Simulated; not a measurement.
# The cost of calculations on C2H8LiNSi

C2H8LiNSi has 13 atoms, and is taken here as neutral and with spin multiplicity 1. A run at the r²SCAN-D4/def2-SVP level (109 basis functions) finished in 3.3 s, on 2 threads of an Arm Neoverse V1.

Neighbour distances include: Si–N 1.80 Å, Li–Si 2.41 Å, C–N 1.43 to 1.44 Å, Li–N 2.46 Å. Single points, run with an electronic-structure code. Each one ran with 2 threads of an Arm Neoverse V1.

| Method | Basis | Energy (hartree) | Wall time | Notes |
| --- | --- | --- | --- | --- |
| r²SCAN-D4 | def2-SVP (109 functions) | −432.45687 | 3.3 s | no search from other starts |
| HF | STO-3G (37 functions) | −426.14313 | 0.22 s |  |

No ratio is drawn from the two times, since the runs differ in settings.

The r²SCAN-D4/def2-SVP run was launched with `dft run input.yaml --threads 2 --pin off --max-ram 4350MiB --events-out events.jsonl --progress --plain --runs-dir runs`.

Times are wall-clock times, each measured once on a host shared with other jobs, which makes it rough. The program was a development build of December 2026, and later builds may differ in speed. Unless noted, its times include a search for a lower state from other starts. The results hold for the settings shown, and need not be converged.
